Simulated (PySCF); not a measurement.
# C4H6S at 5 levels of theory: results, times and hardware

C4H6S (SMILES C1=CCSC1) has 11 atoms, and is taken here as neutral and with spin multiplicity 1. A run at the CCSD/3-21G level (61 basis functions) took 4.8 s in PySCF, on 1 thread of an Arm Neoverse V1. Every run below took under a minute.

Neighbour distances: C–S 1.82 Å, C–C 1.32 to 1.49 Å, C–H 1.08 to 1.09 Å. Single points, run with PySCF 2.14.0. Each one ran with 1 thread of an Arm Neoverse V1.

| Method | Basis | Energy (hartree) | Correlation energy (hartree) | HOMO–LUMO gap (eV) | Dipole (D) | Wall time | Notes |
| --- | --- | --- | --- | --- | --- | --- | --- |
| HF | def2-SVP (104 functions) | −552.23089 | – | 13.46 | 1.95 | 10 s | also forces |
| B3LYP | 6-31G* (91 functions) | −554.20330 | – | 6.27 | 1.98 | 40 s | Cartesian functions; also forces |
| PBE0 | def2-SVP (104 functions) | −553.63902 | – | 6.46 | 1.83 | 47 s | also forces |
| MP2 | STO-3G (35 functions) | −546.52029 | −0.24458 | – | – | 3.0 s | 9 frozen orbitals; also forces |
| CCSD | 3-21G (61 functions) | −550.09740 | −0.45621 | – | – | 4.8 s | 9 frozen orbitals |

On like hardware and at like settings, PBE0/def2-SVP took about 4.6 times as long as HF/def2-SVP. No ratio to HF/def2-SVP is drawn for B3LYP/6-31G*, MP2/STO-3G or CCSD/3-21G, since the runs differ in settings.

The CCSD/3-21G run was launched with `OMP_NUM_THREADS=1 python job.py`.

Times are wall-clock times, each measured once on a shared host, where other jobs can slow it. Results belong to these settings; their convergence is not shown here.
